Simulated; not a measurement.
# How long does PBE0 take for C2HO2?

C2HO2 has 5 atoms, and is taken here as neutral and with spin multiplicity 2. A run at the PBE0/def2-TZVPD level (163 basis functions) finished in 6.6 s, on 1 thread of an Intel Xeon at 2.5 GHz (Skylake/Cascade Lake).

Neighbour distances: C–O 1.15 to 1.25 Å, C–C 1.33 Å, O–H 0.99 Å. Single point, run with an electronic-structure code. Settings: def2-TZVPD (163 functions); unrestricted; no search from other starts. PBE0 took 6.6 s on 1 thread of an Intel Xeon at 2.5 GHz (Skylake/Cascade Lake). Result: energy −226.98191 hartree.

Neighbour distances at the start: C–O 1.18 to 1.31 Å, C–C 1.27 Å, O–H 0.97 Å. Geometry optimisation, run with an electronic-structure code. Settings: def2-SVP (61 functions); unrestricted. BLYP-D4 took 14 s on 1 thread of an Arm Neoverse V2. Result: energy −226.95243 hartree, dipole 2.82 D.

The PBE0/def2-TZVPD run was launched with `dft run input.yaml --threads 1 --pin off --max-ram 2610MiB --events-out events.jsonl --progress --plain --runs-dir runs`.

Each time is the wall time of a single run on a shared host, where other jobs can slow it. The times of the program are those of a development build of December 2026. Unless noted, its times include a search for a lower state from other starts. The results hold for the settings shown, and need not be converged.
